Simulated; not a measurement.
# How long does CCSD(T) take for Si3H2?

Si3H2 has 5 atoms, and is taken here with a charge of −1 and with spin multiplicity 4, which need not be its ground state. A run at the CCSD(T)/def2-TZVPPD level (178 basis functions) took 40 s, on 4 threads of an Arm Neoverse V1, building on an earlier run. Every run below took under a minute.

Neighbour distances: Si–Si 2.34 to 2.46 Å, Si–H 1.53 Å. Single points, computed with an electronic-structure code. Settings: unrestricted; no search from other starts. Each one ran with 4 threads of an Arm Neoverse V1.

| Method | Basis | Energy (hartree) | Correlation energy (hartree) | Wall time | Notes |
| --- | --- | --- | --- | --- | --- |
| PBE-D4 | def2-TZVPD (147 functions) | −869.19802 | – | 1.8 s | started from an earlier run |
| revPBE-D4 | def2-TZVPD (147 functions) | −869.47782 | – | 1.8 s | started from an earlier run |
| r²SCAN-D4 | def2-TZVPD (147 functions) | −869.55204 | – | 4.6 s | started from an earlier run |
| HF | STO-3G (29 functions) | −857.60122 | – | 0.15 s |  |
| BHLYP-D4 | def2-TZVPD (147 functions) | −869.61731 | – | 3.6 s | started from an earlier run |
| PBE0-D4 | def2-TZVPD (147 functions) | −869.26904 | – | 2.6 s | started from an earlier run |
| r²SCANh-D4 | def2-TZVPD (147 functions) | −869.54527 | – | 5.5 s | started from an earlier run |
| PBE-QIDH | def2-TZVPD (147 functions) | −868.98655 | – | 4.4 s | 15 frozen orbitals; started from an earlier run |
| MP2 | def2-TZVPD (147 functions) | −868.19830 | −0.31847 | 1.8 s | 15 frozen orbitals; started from an earlier run |
| RPA@PBE | def2-TZVPD (147 functions) | −868.45054 | −0.61436 | 2.6 s | 15 frozen orbitals; started from an earlier run |
| CCSD(T) | def2-TZVPPD (178 functions) | −868.27496 | −0.39470 | 40 s | 15 frozen orbitals; started from an earlier run |

No ratio to PBE-D4/def2-TZVPD is drawn for the higher levels, because of different settings or a start from an earlier run. The highest filled level lies above zero in at least one run, where the extra charge is then held only by the finite basis.

The CCSD(T)/def2-TZVPPD run was launched with `dft run in.yaml --threads 4 --pin off --events-out ev --progress --plain --max-ram 3916MiB`.

Times are wall-clock times, each measured once on a host shared with other jobs, which makes it rough. The times of the program are those of a development build of December 2026. The results hold for the settings shown, and need not be converged.
